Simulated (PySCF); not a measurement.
# CH9Ge2NO: results and run times by method

CH9Ge2NO (SMILES [CH3][GeH2][O][GeH2][NH2]) has 14 atoms, and is taken here as neutral and with spin multiplicity 1. A TDDFT calculation at the PBE0/def2-SVPD level (211 basis functions) finished in 39 s in PySCF, on 1 thread of an Arm Neoverse V2. Every run below took under a minute.

Neighbour distances include: Ge–O 1.73 to 1.75 Å, Ge–N 1.81 Å, Ge–C 1.97 Å, Ge–H 1.50 to 1.51 Å. TDDFT calculations with polarisability, run with PySCF 2.14.0 (with in-house routines). Settings: density fitting.

| Method | Basis | Lowest singlet excitation (eV) | HOMO–LUMO gap (eV) | Wall time | Hardware | Notes |
| --- | --- | --- | --- | --- | --- | --- |
| BLYP | pcSseg-1 (178 functions) | 5.81 | 5.75 | 43 s | 1 thread, Arm Neoverse V1 | 6 singlets and 2 triplets |
| PBE0 | def2-SVPD (211 functions) | 6.40 | 7.77 | 39 s | 1 thread, Arm Neoverse V2 | 6 singlets and 2 triplets |

No cost ratio is given, since the runs differ in hardware and settings.

Each time is the wall time of a single run on a host shared with other jobs, which makes it rough. The results hold for the settings shown, and need not be converged.
